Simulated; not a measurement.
How long does PBE0 take for C3H9In?

C3H9In has 13 atoms, and is taken here as neutral and with spin multiplicity 3, which need not be its ground state. A run at the PBE0-D4/def2-TZVP level (197 basis functions) finished in 7.5 s, on 4 threads of an Arm Neoverse V2.

Neighbour distances: In–C 2.18 Å, C–C 1.52 to 1.53 Å, In–H 1.74 Å, C–H 1.10 to 1.11 Å. Single points, computed with an electronic-structure code. Settings: def2-TZVP (197 functions); unrestricted; no search from other starts; core potential. Hardware for each run: 4 threads of an Arm Neoverse V2.

Method     Energy (hartree)  Wall time  Notes
PBE-D4     −309.56678        3.5 s      started from an earlier run
r²SCAN-D4  −309.73157        8.0 s      started from an earlier run
PBE0-D4    −309.58548        7.5 s

No ratio to PBE-D4 is drawn for r²SCAN-D4 or PBE0-D4, because of different settings or a start from an earlier run.

The PBE0-D4 run was launched with:
    dft run in.yaml --threads 4 --pin off --events-out ev --progress --plain --max-ram 3916MiB

Times are wall-clock times, each measured once on a shared host, where other jobs can slow it. The program was a development build of December 2026, and later builds may differ in speed. The results hold for the settings shown, and need not be converged.
